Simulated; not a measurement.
# C4H6CrS4: results and run times by method

C4H6CrS4 has 15 atoms, and is taken here with a charge of +1 and with spin multiplicity 4, which need not be its ground state. A run at the r²SCAN-D4/def2-SVP level (189 basis functions) needed 5.4 s, on 8 threads of an Intel Xeon Platinum 8488C (Sapphire Rapids).

Neighbour distances include: Cr–S 2.32 to 2.90 Å, S–S 2.05 Å, Cr–C 1.94 Å, C–S 1.67 to 1.69 Å. Single points, run with an electronic-structure code. Settings: unrestricted. Each one ran with 8 threads of an Intel Xeon Platinum 8488C (Sapphire Rapids).
- r²SCAN-D4 (def2-SVP, 189 functions; no search from other starts): 5.4 s; energy −2792.12434 hartree
- HF (STO-3G, 80 functions): 17 s; energy −2758.19925 hartree

No ratio is drawn from the two times, since the runs differ in settings. ⟨S²⟩ of the unrestricted determinant reaches 4.30, against 3.75 for a pure spin state.

The r²SCAN-D4/def2-SVP run was launched with `dft run input.yaml --threads 8 --pin off --max-ram 13920MiB --events-out events.jsonl --progress --plain --runs-dir runs`.

Times are wall-clock times, each measured once on a shared host, where other jobs can slow it. The times of the program are those of a development build of December 2026. Unless noted, its times include a search for a lower state from other starts. Results belong to these settings; their convergence is not shown here.
